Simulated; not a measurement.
How long does CCSD(T) take for C2H4ClGaO?

C2H4ClGaO (SMILES OC=[C](Cl)[GaH2]) has 9 atoms, and is taken here as neutral and with spin multiplicity 1. A run at the CCSD(T)/def2-TZVPP level (239 basis functions) finished in 4.8 min, on 4 threads of an Arm Neoverse N1.

Neighbour distances include: Ga–C 1.99 Å, C–Cl 1.71 Å, C–O 1.40 Å, C–C 1.32 Å. Single points, run with an electronic-structure code. Hardware for each run: 4 threads of an Arm Neoverse N1.

Method     Basis                       Energy (hartree)  Correlation energy (hartree)  HOMO–LUMO gap (eV)  Dipole (D)  Wall time  Notes
BLYP-D4    def2-TZVPP (239 functions)  −2538.96289       –                             4.04                –           3.5 s
revPBE-D4  def2-TZVPP (239 functions)  −2538.67911       –                             4.18                –           3.5 s
B97M-V     def2-TZVPP (239 functions)  −2538.41938       –                             4.54                –           18 s
r²SCAN-D4  def2-TZVPP (239 functions)  −2538.80348       –                             4.69                2.70        9.0 s      also forces
BHLYP-D4   def2-TZVPP (239 functions)  −2538.81979       –                             7.94                –           6.0 s
HSE06-D4   def2-TZVPP (239 functions)  −2538.33624       –                             5.37                –           6.5 s
PBE0-D4    def2-TZVPP (239 functions)  −2538.35276       –                             6.14                –           6.0 s
B2PLYP     def2-TZVPP (239 functions)  −2538.31086       –                             –                   –           10 s       17 frozen orbitals
MP2        def2-QZVPP (450 functions)  −2537.04392       −1.28478                      –                   –           38 s       17 frozen orbitals
RPA@PBE    def2-TZVPP (239 functions)  −2537.17430       −1.55231                      –                   –           8.5 s      17 frozen orbitals
CCSD(T)    def2-TZVPP (239 functions)  −2536.75140       −1.05210                      –                   –           4.8 min    17 frozen orbitals

At the same numerical settings on the same kind of machine, B2PLYP/def2-TZVPP took about 2.9 times as long as BLYP-D4/def2-TZVPP, RPA@PBE/def2-TZVPP about 2.4 times and CCSD(T)/def2-TZVPP about 83 times. No ratio to BLYP-D4/def2-TZVPP is drawn for r²SCAN-D4/def2-TZVPP or MP2/def2-QZVPP, since the runs differ in settings.

The CCSD(T)/def2-TZVPP run was launched with:
    dft run in.yaml --threads 4 --pin off --events-out ev --progress --plain --max-ram 10444MiB

Times are wall-clock times, each measured once on a host shared with other jobs, which makes it rough. The times of the program are those of a development build of December 2026. Unless noted, its times include a search for a lower state from other starts. Results belong to these settings; their convergence is not shown here.
